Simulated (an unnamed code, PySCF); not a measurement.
# C5H12BN at 10 levels of theory: results, times and hardware

C5H12BN has 19 atoms, and is taken here as neutral and with spin multiplicity 1. A run at the CCSD(T)/def2-SVP level (158 basis functions) finished in 50 s in the unnamed code, on 4 threads of an Arm Neoverse V1, building on an earlier run.

Neighbour distances: C–N 1.16 to 1.41 Å, B–C 1.58 to 1.64 Å, C–H 1.10 Å. Single points, computed with the unnamed code. Settings: no search from other starts; started from an earlier run. Each one ran with 4 threads of an Arm Neoverse V1.

| Method | Basis | Energy (hartree) | Correlation energy (hartree) | HOMO–LUMO gap (eV) | Dipole (D) | Wall time | Notes |
| --- | --- | --- | --- | --- | --- | --- | --- |
| LDA | def2-TZVP (289 functions) | −274.82927 | – | 4.77 | – | 2.1 s |  |
| PBE-D4 | def2-TZVP (289 functions) | −277.06680 | – | 4.85 | 6.19 | 4.0 s | also forces |
| r²SCAN-D4 | def2-TZVP (289 functions) | −277.27037 | – | 5.32 | – | 7.0 s |  |
| B3LYP-D4 | def2-TZVP (289 functions) | −277.48083 | – | 6.62 | – | 4.8 s |  |
| PBE0-D4 | def2-TZVP (289 functions) | −277.10414 | – | 7.08 | – | 6.0 s |  |
| B2PLYP | def2-TZVP (289 functions) | −277.17149 | – | – | – | 9.5 s | 7 frozen orbitals |
| MP2 | def2-TZVP (289 functions) | −276.67959 | −1.14382 | – | – | 6.0 s | 7 frozen orbitals |
| CCSD(T) | def2-SVP (158 functions) | −276.31684 | −1.07899 | – | – | 50 s | 7 frozen orbitals |

No ratio to PBE-D4/def2-TZVP is drawn for the higher levels, since the runs differ in settings.

Neighbour distances: C–N 1.16 to 1.41 Å, B–C 1.58 to 1.64 Å, C–H 1.10 Å. NMR calculations, computed with PySCF 2.14.0 (with in-house routines). Settings: pcSseg-1 (179 functions); density fitting. Each run used 1 thread of an Arm Neoverse V1.

| Method | Mean C shielding (ppm) | Mean H shielding (ppm) | HOMO–LUMO gap (eV) | Notes |
| --- | --- | --- | --- | --- |
| KT2 | 142.6 | 30.41 | 4.98 |  |
| PBE0 | 141.4 | 30.57 | 7.11 | also field gradients and fields on a grid |

The CCSD(T)/def2-SVP run was launched with `dft run in.yaml --threads 4 --pin off --events-out ev --progress --plain --max-ram 4787MiB`.

Times are wall-clock times, each measured once on a host shared with other jobs, which makes it rough. The times of the unnamed code are those of a development build of December 2026. The results hold for the settings shown, and need not be converged.
